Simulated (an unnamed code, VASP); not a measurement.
# Rb2SnBr6: results and run times by method

The system is a crystal of composition Rb2SnBr6. A relaxation of cell and atoms at the r²SCAN level (9 atoms, 4×4×4 k mesh) took 84 s in the unnamed code, on 2 threads of an Arm Neoverse V2, building on an earlier run.

Starting cell: 9 atoms, space group Fm-3m, edges of 7.795 Å, angles of 60°, 37.22 Å³ per atom. Relaxation of cell and atoms, run with the unnamed code. Further output: DOS, Bader charges, populations and fields on a grid. Settings: plane waves to 500 eV with PAW; a 4×4×4 k mesh; no spin polarisation; started from an earlier run. r²SCAN took 84 s on 2 threads of an Arm Neoverse V2. Result: relaxed volume 34.60 Å³/atom, gap 1.69 eV.

Another cell: 9 atoms, space group Fm-3m, edges of 7.624 Å, angles of 60°, 34.82 Å³ per atom. Single point with forces, stress and fields on a grid, computed with VASP 6.6.1. Settings: plane waves to 500 eV with PAW (Br, Rb_sv, Sn_d); a 3×3×3 k mesh; no spin polarisation; LDA. Result: gap 1.11 eV, pressure −1.8 GPa, largest force 0.074 eV/Å.

The r²SCAN run was launched with `dft run input.yaml --threads 2 --pin off --max-ram 3584MiB --backend cpu --events-out ev --progress --plain --runs-dir out`.

Times are wall-clock times, each measured once on a host shared with other jobs, which makes it rough. The unnamed code was a development build of December 2026, and later builds may differ in speed. Gaps are read on the k mesh, which can miss the band edges. Results belong to these settings; their convergence is not shown here.
